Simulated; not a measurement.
# C3H9NSSi2 at 2 levels of theory: results, times and hardware

C3H9NSSi2 (SMILES N#CCC([SiH3])S[SiH3]) has 16 atoms, and is taken here as neutral and with spin multiplicity 1. A run at the r²SCAN-D4/def2-SVP level (155 basis functions) took 2.1 s, on 4 threads of an Arm Neoverse V2. Every run below took under ten seconds.

Neighbour distances include: Si–S 2.14 Å, C–S 1.85 Å, Si–C 1.91 Å, C–N 1.14 Å. Single points, computed with an electronic-structure code. Each one ran with 4 threads of an Arm Neoverse V2.
- r²SCAN-D4 (def2-SVP, 155 functions; no search from other starts): 2.1 s; energy −1151.02819 hartree
- HF (STO-3G, 56 functions): 0.20 s; energy −1135.58808 hartree

No ratio is drawn from the two times, since the runs differ in settings.

The r²SCAN-D4/def2-SVP run was launched with `dft run input.yaml --threads 4 --pin off --max-ram 7830MiB --events-out events.jsonl --progress --plain --runs-dir runs`.

Each time is the wall time of a single run on a shared host, where other jobs can slow it. The times of the program are those of a development build of December 2026. Unless noted, its times include a search for a lower state from other starts. The results hold for the settings shown, and need not be converged.
